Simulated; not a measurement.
The cost of calculations on C5H5BN2

C5H5BN2 (SMILES Bc1cc[nH]c1C#N) has 13 atoms, and is taken here as neutral and with spin multiplicity 1. A run at the r²SCAN-D4/def2-SVP level (137 basis functions) needed 1.9 s, on 2 threads of an Intel Xeon 6975P-C (Granite Rapids). Every run below took under ten seconds.

Neighbour distances include: C–N 1.15 to 1.36 Å, C–C 1.37 to 1.42 Å, B–C 1.53 Å, N–H 1.01 Å. Single points, run with an electronic-structure code. Each run used 2 threads of an Intel Xeon 6975P-C (Granite Rapids).

Method     Basis                     Energy (hartree)  HOMO–LUMO gap (eV)  Wall time  Notes
r²SCAN-D4  def2-SVP (137 functions)  −327.42402        3.61                1.9 s      no search from other starts
HF         STO-3G (45 functions)     −321.73572        –                   0.22 s

No ratio is drawn from the two times, since the runs differ in settings.

The r²SCAN-D4/def2-SVP run was launched with:
    dft run input.yaml --threads 2 --pin off --max-ram 5220MiB --events-out events.jsonl --progress --plain --runs-dir runs

Each time is the wall time of a single run on a host shared with other jobs, which makes it rough. The program was a development build of December 2026, and later builds may differ in speed. Unless noted, its times include a search for a lower state from other starts. The results hold for the settings shown, and need not be converged.
